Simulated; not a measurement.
# Au2F2: results and run times by method

Au2F2 has 4 atoms, and is taken here with a charge of −1 and with spin multiplicity 2. A run at the CCSD(T)/def2-SVPD level (116 basis functions) finished in 5.8 min, on 4 threads of an Intel Xeon at 2.5 GHz, building on an earlier run.

Neighbour distances: Au–Au 2.49 Å, Au–F 2.01 Å. Single points, run with an electronic-structure code. Settings: unrestricted; no search from other starts; core potential; started from an earlier run. Hardware for each run: 4 threads of an Intel Xeon at 2.5 GHz.

| Method | Basis | Energy (hartree) | Correlation energy (hartree) | Wall time | Notes |
| --- | --- | --- | --- | --- | --- |
| PBE-D4 | def2-TZVPD (166 functions) | −471.27545 | – | 15 s |  |
| r²SCAN-D4 | def2-TZVPD (166 functions) | −471.40643 | – | 21 s |  |
| HF | def2-TZVPD (166 functions) | −468.60120 | – | 19 s |  |
| r²SCANh-D4 | def2-TZVPD (166 functions) | −471.33753 | – | 28 s |  |
| ωB97M-V | def2-TZVPD (166 functions) | −471.12664 | – | 55 s |  |
| ωB97X-V | def2-TZVPD (166 functions) | −471.20705 | – | 40 s |  |
| MP2 | def2-TZVPD (166 functions) | −470.01781 | −1.41660 | 17 s | 2 frozen orbitals |
| RPA@PBE | def2-TZVPD (166 functions) | −470.44131 | −1.94964 | 23 s | 2 frozen orbitals |
| CCSD(T) | def2-SVPD (116 functions) | −469.50434 | −1.15227 | 5.8 min | 2 frozen orbitals |

No ratio to PBE-D4/def2-TZVPD is drawn for the higher levels, because of different settings or a start from an earlier run. The T1 diagnostic reaches 0.049, so coupled cluster is less dependable here than usual.

The CCSD(T)/def2-SVPD run was launched with `dft run in.yaml --threads 4 --pin off --events-out ev --progress --plain --max-ram 3916MiB`.

Times are wall-clock times, each measured once on a host shared with other jobs, which makes it rough. The program was a development build of December 2026, and later builds may differ in speed. The results hold for the settings shown, and need not be converged.
